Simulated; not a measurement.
What r²SCAN and PBE0 cost for Si2H3Cl2F

Si2H3Cl2F (SMILES F[Si]([SiH3])(Cl)Cl) has 8 atoms, and is taken here as neutral and with spin multiplicity 3, which need not be its ground state. A run at the PBE0/def2-TZVPD level (245 basis functions) needed 59 s, on 2 threads of an AMD EPYC 7R43 (Zen 3). Every run below took under five minutes.

Neighbour distances: Si–Cl 2.06 Å, Si–Si 2.33 Å, Si–F 1.62 Å, Si–H 1.49 Å. Single point, run with an electronic-structure code. Settings: def2-TZVPD (245 functions); unrestricted. PBE0 took 59 s on 2 threads of an AMD EPYC 7R43 (Zen 3). Result: energy −1600.43787 hartree.

Another geometry was used too. Neighbour distances: Si–Cl 2.02 Å, Si–Si 2.31 Å, Si–F 1.62 Å, Si–H 1.46 Å. Single point, run with an electronic-structure code. Settings: def2-SVP (101 functions); unrestricted; no search from other starts. r²SCAN-D4 took 3.9 s on 2 threads of an AMD EPYC 7R43 (Zen 3). Result: energy −1600.26750 hartree.

The PBE0/def2-TZVPD run was launched with:
    dft run input.yaml --threads 2 --pin off --max-ram 4350MiB --events-out events.jsonl --progress --plain --runs-dir runs

Times are wall-clock times, each measured once on a shared host, where other jobs can slow it. The program was a development build of December 2026, and later builds may differ in speed. Unless noted, its times include a search for a lower state from other starts. The results hold for the settings shown, and need not be converged.
